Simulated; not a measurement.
# K8Ta8O23 at 3 levels of theory: results, times and hardware

The system is a supercell of composition K8Ta8O23. A run at the HSE06 level (39 atoms, 1×1×1 shifted k mesh) took 11 s, on one NVIDIA H100 GPU and 2 threads of an AMD EPYC 7R13 (Zen 3). Every run below took under a minute.

Cell: 39 atoms, edges of 8.049 Å, angles of 90°, 13.37 Å³ per atom. Single points with forces, computed with an electronic-structure code. Settings: no spin polarisation. Each run used one NVIDIA H100 GPU and 2 threads of an AMD EPYC 7R13 (Zen 3).

| Method | Basis | k mesh | Gap (eV) | Largest force (eV/Å) | Wall time |
| --- | --- | --- | --- | --- | --- |
| PBE | PAW, 420 eV | 2×2×2 shifted | 0.22 | 0.209 | 2.6 s |
| r²SCAN | PAW, 500 eV | 1×1×1 shifted | 0.63 | 0.232 | 2.6 s |
| HSE06 | PAW, 420 eV | 1×1×1 shifted | 1.16 | 0.414 | 11 s |

No ratio to PBE is drawn for r²SCAN or HSE06, since the runs differ in settings. At one k point in this cell, the results of HSE06 may be off.

Each time is the wall time of a single run on a shared host, where other jobs can slow it. Other jobs may have used the GPU too. The times of the program are those of a development build of December 2026. Gaps lie between the cell's highest filled and lowest empty level on the k mesh. The 1×1×1 mesh is coarse, and a denser one would cost more. Results belong to these settings; their convergence is not shown here.
